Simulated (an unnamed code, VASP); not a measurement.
# Timings for LiAlH4: PBE and r²SCAN

The system is a crystal of composition LiAlH4. A relaxation of cell and atoms at the r²SCAN+rVV10 level (6 atoms, 6×6×8 k mesh) needed 16 min in VASP, with 1 MPI rank on an Intel Xeon.

Starting cell: 6 atoms, space group Cmmm, edges of 4.301, 4.301 and 2.753 Å, angles of 90°, 90° and 94.4°, 8.46 Å³ per atom. Relaxation of cell and atoms, computed with VASP 6.6.1. Settings: plane waves to 830 eV with PAW (Al, H, Li_sv); a 6×6×8 k mesh; no spin polarisation. r²SCAN+rVV10 took 16 min with 1 MPI rank on an Intel Xeon. Result: relaxed volume 8.40 Å³/atom, gap 2.97 eV.

The time of r²SCAN+rVV10 includes a first relaxation with PBE, which took 2.3 min.

Starting cell: 12 atoms, space group Cmmm, edges of 4.650, 4.650 and 5.494 Å, angles of 90°, 90° and 93.5°, 9.88 Å³ per atom. Relaxation of cell and atoms, computed with the unnamed code. Further output: fields on a grid. Settings: plane waves to 420 eV with PAW; an 8×8×8 k mesh; no spin polarisation. PBE result: relaxed volume 9.88 Å³/atom, no gap.

Each step of the r²SCAN+rVV10 run was launched with `mpirun -np 1 vasp_std > vasp.out`.

Each time is the wall time of a single run on a host shared with other jobs, which makes it rough. The unnamed code was a development build of December 2026. Gaps are read on the k mesh, which can miss the band edges. Results belong to these settings; their convergence is not shown here.
